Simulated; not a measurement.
# How long does HSE06 take for Zn15Ge16As32?

The system is a supercell of composition Zn15Ge16As32 with a charge of −2 per cell. A run at the HSE06 level (63 atoms, 1×1×1 shifted k mesh) took 41 s, on one NVIDIA GB200 GPU and 8 threads of an Arm Neoverse V2. Every run below took under a minute.

Cell: 63 atoms, edges of 11.309, 11.309 and 11.184 Å, angles of 90°, 22.71 Å³ per atom. Single point with forces, populations and analysis of states, computed with an electronic-structure code. Settings: plane waves to 420 eV with PAW; a 1×1×1 shifted k mesh; no spin polarisation; symmetry off. HSE06 took 41 s on one NVIDIA GB200 GPU and 8 threads of an Arm Neoverse V2. Result: largest force 0.328 eV/Å.

At one k point in this cell, the results of HSE06 may be off.

Starting cell: 63 atoms, edges of 11.309, 11.309 and 11.184 Å, angles of 90°, 22.71 Å³ per atom. Its atoms' positions may differ from those above. Relaxation of the atoms, run with an electronic-structure code. Further output: populations. Settings: plane waves to 420 eV with PAW; a 1×1×1 shifted k mesh; no spin polarisation; symmetry off. PBEsol took 5.0 s on one NVIDIA GB200 GPU and 8 threads of an Arm Neoverse V2. Result: gap 0.86 eV.

The HSE06 run was launched with `dft run in.yaml --threads 8 --pin off --max-ram 118750MiB --runs-dir r --events-out ev --progress --plain --backend cuda --devices 0, --max-vram 170GiB`.

Times are wall-clock times, each measured once on a shared host, where other jobs can slow it. Other jobs may have used the GPU too. The program was a development build of December 2026, and later builds may differ in speed. Gaps lie between the cell's highest filled and lowest empty level on the k mesh. Results belong to these settings; their convergence is not shown here.
